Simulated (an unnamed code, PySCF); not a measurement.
# C4H7N2: results and run times by method

C4H7N2 (SMILES Cc1[nH]cc[nH+]1) has 13 atoms, and is taken here with a charge of +1 and with spin multiplicity 1. A run at the CCSD(T)/def2-SVP level (119 basis functions) needed 20 s in the unnamed code, on 2 threads of an Intel Xeon at 2.7 GHz.

Neighbour distances: C–N 1.34 to 1.38 Å, C–C 1.36 to 1.48 Å, N–H 1.02 Å, C–H 1.09 to 1.10 Å. Single points, computed with the unnamed code. Each one ran with 2 threads of an Intel Xeon at 2.7 GHz.

| Method | Basis | Energy (hartree) | Correlation energy (hartree) | Wall time | Notes |
| --- | --- | --- | --- | --- | --- |
| MP2 | def2-TZVPP (284 functions) | −265.38896 | −1.03916 | 12 s | 6 frozen orbitals |
| CCSD(T) | def2-SVP (119 functions) | −264.98760 | −0.93067 | 20 s | 6 frozen orbitals |

No ratio is drawn from the two times, since the runs differ in settings.

Another geometry was used too. Neighbour distances: C–N 1.33 to 1.37 Å, C–C 1.36 to 1.47 Å, N–H 1.01 Å, C–H 1.07 to 1.09 Å. NMR calculation with field gradients, run with PySCF 2.14.0 (with in-house routines). Settings: pcSseg-1 (137 functions); density fitting; PBE0. Result: mean C shielding 82.0 ppm, mean H shielding 25.52 ppm, HOMO–LUMO gap 7.13 eV.

Neighbour distances: C–N 1.33 to 1.37 Å, C–C 1.36 to 1.47 Å, N–H 1.01 Å, C–H 1.07 to 1.09 Å. Single point, computed with the unnamed code. Settings: def2-SVP (119 functions); no search from other starts. r²SCAN-D4 took 2.5 s on 2 threads of an Intel Xeon at 2.7 GHz. Result: energy −265.57922 hartree.

The CCSD(T)/def2-SVP run was launched with `dft run input.yaml --threads 2 --pin off --max-ram 4350MiB --events-out events.jsonl --progress --plain --runs-dir runs`.

Times are wall-clock times, each measured once on a shared host, where other jobs can slow it. The times of the unnamed code are those of a development build of December 2026. Unless noted, its times include a search for a lower state from other starts. Results belong to these settings; their convergence is not shown here.
